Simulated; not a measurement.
# C2GeN at 2 levels of theory: results, times and hardware

C2GeN (SMILES N#C[C]#[Ge-]) has 4 atoms, and is taken here with a charge of −1 and with spin multiplicity 3, which need not be its ground state. A run at the PBE0/def2-TZVPD level (165 basis functions) finished in 6.3 s, on 2 threads of an Arm Neoverse V1.

Neighbour distances: Ge–C 1.72 Å, C–N 1.18 Å, C–C 1.36 Å. Single point, computed with an electronic-structure code. Settings: def2-TZVPD (165 functions); unrestricted. PBE0 took 6.3 s on 2 threads of an Arm Neoverse V1. Result: energy −2207.50506 hartree.

Another geometry was used too. Neighbour distances: Ge–C 1.74 Å, C–N 1.18 Å, C–C 1.32 Å. Single point, computed with an electronic-structure code. Settings: def2-SVPD (98 functions); unrestricted; no search from other starts. r²SCAN-D4 took 26 s on 2 threads of an Arm Neoverse V1. Result: energy −2207.44770 hartree.

The PBE0/def2-TZVPD run was launched with `dft run input.yaml --threads 2 --pin off --max-ram 4350MiB --events-out events.jsonl --progress --plain --runs-dir runs`.

Each time is the wall time of a single run on a shared host, where other jobs can slow it. The program was a development build of December 2026, and later builds may differ in speed. Unless noted, its times include a search for a lower state from other starts. Results belong to these settings; their convergence is not shown here.
